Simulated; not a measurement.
# What PBEsol and r²SCAN cost for GeTeS4

The system is a crystal of composition GeTeS4. A relaxation of cell and atoms at the r²SCAN+rVV10 level (6 atoms, 6×6×6 k mesh) finished in 3.5 min, on 2 threads of an Arm Neoverse V2.

Starting cell: 6 atoms, space group I-4, edges of 5.761 Å, angles of 115.1°, 115.1° and 98.7°, 23.89 Å³ per atom. Relaxation of cell and atoms, run with an electronic-structure code. Settings: plane waves to 500 eV with PAW; a 6×6×6 k mesh; no spin polarisation. r²SCAN+rVV10 took 3.5 min on 2 threads of an Arm Neoverse V2. Result: relaxed volume 26.69 Å³/atom, gap 0.24 eV.

Starting cell: 6 atoms, space group I-4, edges of 6.367 Å, angles of 123.8°, 123.8° and 83.5°, 28.45 Å³ per atom. Relaxation of cell and atoms, run with an electronic-structure code. Settings: plane waves to 420 eV with PAW; a 6×6×6 k mesh; no spin polarisation. PBEsol took 1.7 min on 2 threads of an Arm Neoverse V2. Result: relaxed volume 23.89 Å³/atom, gap 0.01 eV.

The r²SCAN+rVV10 run was launched with `dft run input.yaml --threads 2 --pin off --max-ram 2211MiB --backend cpu --events-out ev --progress --plain --runs-dir out`.

Each time is the wall time of a single run on a shared host, where other jobs can slow it. The times of the program are those of a development build of December 2026. Gaps are read on the k mesh, which can miss the band edges. The results hold for the settings shown, and need not be converged.
